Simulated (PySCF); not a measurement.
How long does B3LYP take for C2H6Yb?

C2H6Yb has 9 atoms, and is taken here as neutral and with spin multiplicity 1. A run at the B3LYP level (139 basis functions) took 6.7 s in PySCF, on 4 threads of an Arm Neoverse V1, building on an earlier run.

Neighbour distances: Yb–C 2.42 Å, C–H 1.11 Å. Single points with forces, run with PySCF 2.14.0. Settings: Yb def2-SVP with ECP28, C def2-SVP, H def2-SVP (139 functions); density fitting; started from an earlier run. Each run used 4 threads of an Arm Neoverse V1.

Method  Energy (hartree)  HOMO–LUMO gap (eV)  Dipole (D)  Wall time
HF      −1234.76397       7.71                6.66        3.4 s
B3LYP   −1239.02834       2.70                5.02        6.7 s

No ratio is drawn from the two times, because of a start from an earlier run.

The B3LYP run was launched with:
    OMP_NUM_THREADS=4 python run.py

Times are wall-clock times, each measured once on a shared host, where other jobs can slow it. The results hold for the settings shown, and need not be converged.
